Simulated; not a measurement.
# Pb6Te5: results and run times by method

Pb6Te5 has 11 atoms, and is taken here as neutral and with spin multiplicity 1. A run at the PBE0-D4/def2-SVP level (286 basis functions) needed 57 s, on 4 threads of an Intel Xeon at 2.7 GHz, building on an earlier run. Every run below took under a minute.

Neighbour distances: Pb–Pb 3.15 Å, Pb–Te 2.88 to 3.23 Å. Single points, run with an electronic-structure code. Settings: def2-SVP (286 functions); no search from other starts; core potential; started from an earlier run. Hardware for each run: 4 threads of an Intel Xeon at 2.7 GHz.

| Method | Energy (hartree) | HOMO–LUMO gap (eV) | Dipole (D) | Wall time | Notes |
| --- | --- | --- | --- | --- | --- |
| PBE-D4 | −2498.13195 | 0.95 | 2.19 | 17 s | also forces |
| r²SCAN-D4 | −2498.99330 | 1.19 | – | 31 s |  |
| PBE0-D4 | −2498.01703 | 2.13 | – | 57 s |  |

No ratio to PBE-D4 is drawn for r²SCAN-D4 or PBE0-D4, since the runs differ in settings.

The PBE0-D4 run was launched with `dft run in.yaml --threads 4 --pin off --events-out ev --progress --plain --max-ram 6963MiB`.

Times are wall-clock times, each measured once on a shared host, where other jobs can slow it. The program was a development build of December 2026, and later builds may differ in speed. Results belong to these settings; their convergence is not shown here.
